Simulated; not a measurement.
# What BLYP and PBE-QIDH cost for B2SiNH7

B2SiNH7 has 11 atoms, and is taken here with a charge of +1 and with spin multiplicity 2. A run at the PBE-QIDH/ANO-RCC-VTZP level (222 basis functions) took 19 s, on 2 threads of an Arm Neoverse V1. Every run below took under a minute.

Neighbour distances include: Si–N 1.91 Å, B–Si 2.05 to 2.15 Å, B–N 1.56 Å, B–B 1.63 Å. Single points, run with an electronic-structure code. Settings: unrestricted. Each run used 2 threads of an Arm Neoverse V1.

| Method | Basis | Energy (hartree) | Wall time | Notes |
| --- | --- | --- | --- | --- |
| BLYP-D3(BJ) | aug-pcseg-2 (349 functions) | −397.83900 | 20 s | also forces |
| PBE-QIDH | ANO-RCC-VTZP (222 functions) | −398.16086 | 19 s | 8 frozen orbitals; no search from other starts |

No ratio is drawn from the two times, since the runs differ in settings.

The PBE-QIDH/ANO-RCC-VTZP run was launched with `dft run in.yaml --threads 2 --pin off --events-out ev --progress --plain --max-ram 4352MiB`.

Times are wall-clock times, each measured once on a host shared with other jobs, which makes it rough. The program was a development build of December 2026, and later builds may differ in speed. Unless noted, its times include a search for a lower state from other starts. The results hold for the settings shown, and need not be converged.
